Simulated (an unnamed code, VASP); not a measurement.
# How long does B3LYP take for PtTe?

The system is a crystal of composition PtTe. A relaxation of cell and atoms at the B3LYP level (2 atoms, 4×4×4 k mesh) finished in 32 s in the unnamed code, on one NVIDIA H100 GPU and 2 threads of an AMD EPYC 7R13 (Zen 3).

Starting cell: 2 atoms, space group F-43m, edges of 4.063 Å, angles of 60°, 23.71 Å³ per atom. Relaxations of cell and atoms, computed with the unnamed code. Settings: plane waves to 420 eV with PAW; no spin polarisation.

| Method | k mesh | Relaxed volume (Å³/atom) | Gap (eV) | Wall time | Hardware |
| --- | --- | --- | --- | --- | --- |
| BLYP-D4 | 8×8×8 | 27.09 | none | 16 s | 2 threads, Intel Xeon at 2.7 GHz |
| HF | 4×4×4 | 27.17 | none | 3.1 min | 1 × NVIDIA H100 + 2 threads, AMD EPYC 7R13 (Zen 3) |
| B3LYP | 4×4×4 | 27.92 | none | 32 s | 1 × NVIDIA H100 + 2 threads, AMD EPYC 7R13 (Zen 3) |
| PBE0 | 4×4×4 | 26.41 | none | 39 s | 1 × NVIDIA H100 + 2 threads, AMD EPYC 7R13 (Zen 3) |
| PBEsol0 | 4×4×4 | 25.68 | none | 39 s | 1 × NVIDIA H100 + 2 threads, AMD EPYC 7R13 (Zen 3) |

No ratio to BLYP-D4 is drawn for B3LYP, PBE0 or PBEsol0, since the runs differ in hardware and settings.

Another cell: 2 atoms, space group F-43m, edges of 4.589 Å, angles of 60°, 34.17 Å³ per atom. Single points, run with VASP 6.6.1. Settings: no spin polarisation.

| Method | Basis | k mesh | Gap (eV) | Pressure (GPa) | Notes |
| --- | --- | --- | --- | --- | --- |
| PBE | PAW (Pt, Te), 500 eV | 7×7×7 | none | −10.6 | also fields on a grid |
| r²SCAN | PAW (Pt, Te), 550 eV | 7×7×7 | none | −12.5 | also fields on a grid |
| HF | PAW (Pt, Te), 400 eV | 4×4×4 | none | −12.8 |  |
| B3LYP | PAW (Pt, Te), 400 eV | 4×4×4 | none | −9.3 |  |

The starting cell is the same as just above. Relaxation of cell and atoms, run with VASP 6.6.1. Settings: plane waves to 600 eV with PAW (Pt, Te); a 7×7×7 k mesh; no spin polarisation; r²SCAN. Result: relaxed volume 26.68 Å³/atom, no gap.

The r²SCAN (relaxation) run was launched with `mpirun -np 1 vasp_std > vasp.out`.

Each time is the wall time of a single run on a host shared with other jobs, which makes it rough. Other jobs may have used the GPU too. The times of the unnamed code are those of a development build of December 2026. The 4×4×4 mesh is coarse, and a denser one would cost more. Results belong to these settings; their convergence is not shown here.
